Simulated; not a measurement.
Timings for C21H12N2S6: PBE, PBE0 and more

C21H12N2S6 (SMILES CN(C)c1cc2sc(-c3cc4sc(-c5cc6sc(C#N)cc6s5)cc4s3)cc2s1) has 41 atoms, and is taken here as neutral and with spin multiplicity 1. A run at the PBE0-D4/def2-TZVP level (1007 basis functions) needed 12 s, on one NVIDIA H100 GPU and 2 threads of an AMD EPYC 7R13 (Zen 3), building on an earlier run.

Neighbour distances: C–S 1.74 to 1.78 Å, C–N 1.18 to 1.45 Å, C–C 1.40 to 1.44 Å, C–H 1.10 to 1.12 Å. Single points, run with an electronic-structure code. Settings: def2-TZVP (1007 functions); no search from other starts; density fitting; started from an earlier run. Each run used one NVIDIA H100 GPU and 2 threads of an AMD EPYC 7R13 (Zen 3).

Method     Energy (hartree)  HOMO–LUMO gap (eV)  Dipole (D)  Wall time  Notes
PBE-D4     −3304.44353       1.44                –           6.5 s
r²SCAN-D4  −3305.86057       1.56                14.16       11 s       also forces
PBE0-D4    −3304.65402       2.64                13.01       12 s       also forces

No ratio to PBE-D4 is drawn for r²SCAN-D4 or PBE0-D4, since the runs differ in settings.

The PBE0-D4 run was launched with:
    dft run in.yaml --threads 2 --pin off --events-out ev --progress --plain --max-ram 32768MiB --backend cuda --devices 0, --max-vram 18GiB

Times are wall-clock times, each measured once on a shared host, where other jobs can slow it. Other jobs may have used the GPU too. The times of the program are those of a development build of December 2026. The results hold for the settings shown, and need not be converged.
